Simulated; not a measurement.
# How long does r²SCAN take for LiPdAlF6?

The system is a crystal of composition LiPdAlF6. A run at the r²SCAN level (18 atoms, 8×8×4 k mesh) finished in 1.9 min, on 1 thread of an Arm Neoverse V1. Every run below took under five minutes.

Cell: 18 atoms, space group P-31c, edges of 5.075, 5.075 and 9.246 Å, angles of 90°, 90° and 120°, 11.46 Å³ per atom. Single points with forces, stress, populations, fields on a grid and field gradients, run with an electronic-structure code. Settings: an 8×8×4 k mesh; no spin polarisation. Each run used 1 thread of an Arm Neoverse V1.

| Method | Basis | Gap (eV) | Pressure (GPa) | Largest force (eV/Å) | Wall time |
| --- | --- | --- | --- | --- | --- |
| PBE | PAW, 420 eV | none | −0.3 | 0.082 | 53 s |
| r²SCAN | PAW, 500 eV | none | −5.3 | 0.212 | 1.9 min |

No cost ratio is given, since the runs differ in settings.

The r²SCAN run was launched with `dft run input.yaml --threads 1 --pin off --max-ram 2560MiB --backend cpu --events-out ev --progress --plain --runs-dir out`.

Times are wall-clock times, each measured once on a host shared with other jobs, which makes it rough. The times of the program are those of a development build of December 2026. The results hold for the settings shown, and need not be converged.
